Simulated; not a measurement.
# What HF and r²SCAN cost for CHGaSi

CHGaSi (SMILES [C-]1=[SiH][Ga]1) has 4 atoms, and is taken here with a charge of −1 and with spin multiplicity 2. A run at the r²SCAN-D4/def2-SVPD level (90 basis functions) finished in 13 s, on 1 thread of an Intel Xeon at 2.5 GHz (Skylake/Cascade Lake). Every run below took under a minute.

Neighbour distances: Ga–Si 2.57 Å, Ga–C 1.96 Å, Si–C 1.80 Å, Si–H 1.55 Å. Single points, run with an electronic-structure code. Settings: unrestricted. Each run used 1 thread of an Intel Xeon at 2.5 GHz (Skylake/Cascade Lake).

| Method | Basis | Energy (hartree) | Wall time | Notes |
| --- | --- | --- | --- | --- |
| r²SCAN-D4 | def2-SVPD (90 functions) | −2252.54137 | 13 s | no search from other starts |
| HF | STO-3G (33 functions) | −2224.28772 | 39 s |  |

No ratio is drawn from the two times, since the runs differ in settings. The highest filled level lies above zero in at least one run, where the extra charge is then held only by the finite basis. ⟨S²⟩ of the unrestricted determinant reaches 2.51, against 0.75 for a pure spin state. A busy host probably lengthened the run of HF/STO-3G.

The r²SCAN-D4/def2-SVPD run was launched with `dft run input.yaml --threads 1 --pin off --max-ram 2610MiB --events-out events.jsonl --progress --plain --runs-dir runs`.

Each time is the wall time of a single run on a shared host, where other jobs can slow it. The times of the program are those of a development build of December 2026. Unless noted, its times include a search for a lower state from other starts. The results hold for the settings shown, and need not be converged.
